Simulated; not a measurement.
# CF2: results and run times by method

CF2 has 3 atoms, and is taken here as neutral and with spin multiplicity 5, which need not be its ground state. A run at the RPA@PBE/cc-pVTZ level (90 basis functions) finished in 8.5 s, on one NVIDIA H100 GPU and 2 threads of an AMD EPYC 7R13 (Zen 3). Every run below took under ten seconds.

Neighbour distances: C–F 1.31 Å. Single points, computed with an electronic-structure code. Settings: unrestricted.

| Method | Basis | Energy (hartree) | Correlation energy (hartree) | Wall time | Hardware | Notes |
| --- | --- | --- | --- | --- | --- | --- |
| LDA | cc-pVDZ (42 functions) | −235.51316 | – | 0.87 s | 1 thread, Arm Neoverse V2 |  |
| PBE | cc-pVDZ (42 functions) | −236.91804 | – | 1.4 s | 1 thread, Arm Neoverse V2 |  |
| r²SCAN | cc-pVDZ (42 functions) | −237.05188 | – | 3.3 s | 1 thread, Arm Neoverse V2 |  |
| HF | cc-pVDZ (42 functions) | −236.13559 | – | 0.57 s | 1 thread, Arm Neoverse V2 |  |
| B3LYP | cc-pVDZ (42 functions) | −237.13329 | – | 1.4 s | 1 thread, Arm Neoverse V2 |  |
| PBE0 | cc-pVDZ (42 functions) | −236.90594 | – | 1.4 s | 1 thread, Arm Neoverse V2 |  |
| ωB97M-V | cc-pVDZ (42 functions) | −237.05478 | – | 5.5 s | 1 thread, Arm Neoverse V2 |  |
| B2PLYP | cc-pVDZ (42 functions) | −236.94269 | – | 4.1 s | 1 thread, Arm Neoverse V2 | 3 frozen orbitals |
| MP2 | cc-pVDZ (42 functions) | −236.53941 | −0.40381 | 0.99 s | 1 thread, Arm Neoverse V2 | 3 frozen orbitals |
| RPA@PBE | cc-pVDZ (42 functions) | −236.79547 | −0.72562 | 2.6 s | 1 thread, Arm Neoverse V2 | 3 frozen orbitals |
| RPA@PBE | cc-pVTZ (90 functions) | −237.11923 | −0.97121 | 8.5 s | 1 × NVIDIA H100 + 2 threads, AMD EPYC 7R13 (Zen 3) | 3 frozen orbitals |

No ratio to PBE/cc-pVDZ is drawn for the higher levels, because of different hardware or settings or searches for a lower state.

The RPA@PBE/cc-pVTZ run was launched with `dft run in.yaml --threads 2 --pin off --events-out ev --progress --plain --max-ram 24576MiB --backend cuda --devices 0, --max-vram 18GiB`.

Times are wall-clock times, each measured once on a shared host, where other jobs can slow it. Other jobs may have used the GPU too. The times of the program are those of a development build of December 2026. Unless noted, its times include a search for a lower state from other starts. Results belong to these settings; their convergence is not shown here.
